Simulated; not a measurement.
# Timings for PbI2: PBE, PBE0 and more

PbI2 has 3 atoms, and is taken here with a charge of −1 and with spin multiplicity 2. A run at the PBE0-D4/def2-TZVPD level (174 basis functions) needed 6.0 s, on 4 threads of an Arm Neoverse V1, building on an earlier run. Every run below took under ten seconds.

Neighbour distances: Pb–I 2.83 Å. Single points, run with an electronic-structure code. Settings: def2-TZVPD (174 functions); unrestricted; no search from other starts; core potential; started from an earlier run. Each one ran with 4 threads of an Arm Neoverse V1.
- PBE-D4: 3.8 s; energy −788.49396 hartree
- r²SCAN-D4: 9.0 s; energy −788.80971 hartree
- PBE0-D4: 6.0 s; energy −788.51577 hartree

No ratio to PBE-D4 is drawn for r²SCAN-D4 or PBE0-D4, because of a start from an earlier run. The highest filled level lies above zero in at least one run, where the extra charge is then held only by the finite basis.

The PBE0-D4 run was launched with `dft run in.yaml --threads 4 --pin off --events-out ev --progress --plain --max-ram 3916MiB`.

Times are wall-clock times, each measured once on a host shared with other jobs, which makes it rough. The times of the program are those of a development build of December 2026. The results hold for the settings shown, and need not be converged.
